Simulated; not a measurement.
# AlSi2H2OCl: results and run times by method

AlSi2H2OCl has 7 atoms, and is taken here as neutral and with spin multiplicity 1. A run at the r²SCAN-D4/def2-SVP level (96 basis functions) needed 8.1 s, on 1 thread of an AMD EPYC (Zen 3).

Neighbour distances include: Al–Cl 2.05 Å, Si–Si 2.32 Å, Al–Si 2.41 Å, Si–O 1.52 Å. Single points, computed with an electronic-structure code. Each one ran with 1 thread of an AMD EPYC (Zen 3).
- r²SCAN-D4 (def2-SVP, 96 functions; no search from other starts): 8.1 s; energy −1357.43204 hartree, HOMO–LUMO gap 1.52 eV
- HF (STO-3G, 43 functions): 1.3 s; energy −1339.75155 hartree

No cost ratio is given, since the runs differ in settings.

The r²SCAN-D4/def2-SVP run was launched with `dft run input.yaml --threads 1 --pin off --max-ram 2610MiB --events-out events.jsonl --progress --plain --runs-dir runs`.

Times are wall-clock times, each measured once on a shared host, where other jobs can slow it. The times of the program are those of a development build of December 2026. Unless noted, its times include a search for a lower state from other starts. The results hold for the settings shown, and need not be converged.
